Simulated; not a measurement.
# How long does B2GP-PLYP take for CH3F2NSSi?

CH3F2NSSi has 9 atoms, and is taken here with a charge of +1 and with spin multiplicity 2. A run at the B2GP-PLYP/x2c-TZVPPall level (250 basis functions) needed 32 s, on 4 threads of an Intel Xeon Platinum 8581C (Emerald Rapids). Every run below took under a minute.

Neighbour distances include: Si–S 2.16 Å, Si–F 1.59 Å, C–S 1.76 Å, C–F 1.34 Å. Single points, run with an electronic-structure code. Settings: unrestricted. Each one ran with 4 threads of an Intel Xeon Platinum 8581C (Emerald Rapids).

| Method | Basis | Energy (hartree) | Wall time | Notes |
| --- | --- | --- | --- | --- |
| B97 | pcseg-2 (230 functions) | −981.70164 | 9.5 s |  |
| B2GP-PLYP | x2c-TZVPPall (250 functions) | −983.23230 | 32 s | 14 frozen orbitals; also forces |

No ratio is drawn from the two times, since the runs differ in settings.

The B2GP-PLYP/x2c-TZVPPall run was launched with `dft run in.yaml --threads 4 --pin off --events-out ev --progress --plain --max-ram 10444MiB`.

Times are wall-clock times, each measured once on a shared host, where other jobs can slow it. The times of the program are those of a development build of December 2026. Unless noted, its times include a search for a lower state from other starts. The results hold for the settings shown, and need not be converged.
